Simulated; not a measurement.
# How long does HSE06 take for WGa10O18?

The system is a supercell of composition WGa10O18 with a charge of −1 per cell. A run at the HSE06 level (29 atoms, 1×1×1 shifted k mesh) took 74 s, on 8 threads of an Arm Neoverse V2, building on an earlier run. Every run below took under five minutes.

Cell: 29 atoms, edges of 9.250, 5.877 and 6.416 Å, angles of 103.3°, 103.9° and 90°, 11.34 Å³ per atom. Single points with forces, run with an electronic-structure code. Settings: a 1×1×1 shifted k mesh; spin-polarised; total moment held. Each one ran with 8 threads of an Arm Neoverse V2.

| Method | Basis | Gap (eV) | Largest force (eV/Å) | Net moment (μB) | Wall time | Notes |
| --- | --- | --- | --- | --- | --- | --- |
| PBE | PAW (an earlier set), 550 eV | 0.66 | 0.013 | 1.00 | 6.0 s |  |
| r²SCAN | PAW (an earlier set), 500 eV | 1.13 | 0.506 | 1.00 | 11 s |  |
| HSE06 | PAW (an earlier set), 420 eV | 2.38 | 0.768 | 1.00 | 74 s | started from an earlier run; also populations, field gradients and analysis of states |

No ratio to PBE is drawn for r²SCAN or HSE06, since the runs differ in settings. At one k point in this cell, the results of HSE06 may be off.

The HSE06 run was launched with `dft run input.yaml --threads 8 --pin off --max-ram 18841MiB --backend cpu --events-out ev --progress --plain --runs-dir out`.

Times are wall-clock times, each measured once on a host shared with other jobs, which makes it rough. The times of the program are those of a development build of December 2026. With spin, its times can include a search for a lower state. Gaps lie between the cell's highest filled and lowest empty level on the k mesh. The 1×1×1 mesh is coarse, and a denser one would cost more. Results belong to these settings; their convergence is not shown here.
